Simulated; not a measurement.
# Timings for Ge3Se2: PBE, CCSD(T) and more

Ge3Se2 has 5 atoms, and is taken here as neutral and with spin multiplicity 1. A run at the CCSD(T)/def2-SVP level (160 basis functions) finished in 57 s, on 4 threads of an Arm Neoverse V2, building on an earlier run.

Neighbour distances: Ge–Se 2.40 to 2.63 Å, Ge–Ge 2.52 to 2.67 Å. Single points, run with an electronic-structure code. Settings: no search from other starts; started from an earlier run. Each one ran with 4 threads of an Arm Neoverse V2.

| Method | Basis | Energy (hartree) | Correlation energy (hartree) | HOMO–LUMO gap (eV) | Dipole (D) | Wall time | Notes |
| --- | --- | --- | --- | --- | --- | --- | --- |
| BLYP-D4 | def2-TZVP (240 functions) | −11034.53931 | – | 0.91 | – | 4.0 s |  |
| PBE-D4 | def2-TZVP (240 functions) | −11032.62941 | – | 0.95 | 1.36 | 4.3 s | also forces |
| r²SCAN-D4 | def2-TZVP (240 functions) | −11034.21361 | – | 1.12 | – | 8.5 s |  |
| PBE0-D4 | def2-TZVP (240 functions) | −11032.92018 | – | 2.44 | – | 10 s |  |
| ωB97M-V | def2-TZVP (240 functions) | −11033.64524 | – | 5.96 | – | 24 s |  |
| CCSD(T) | def2-SVP (160 functions) | −11025.63463 | −1.14781 | – | – | 57 s | 45 frozen orbitals |

No ratio to PBE-D4/def2-TZVP is drawn for the higher levels, since the runs differ in settings.

The CCSD(T)/def2-SVP run was launched with `dft run in.yaml --threads 4 --pin off --events-out ev --progress --plain --max-ram 4787MiB`.

Each time is the wall time of a single run on a host shared with other jobs, which makes it rough. The times of the program are those of a development build of December 2026. The results hold for the settings shown, and need not be converged.
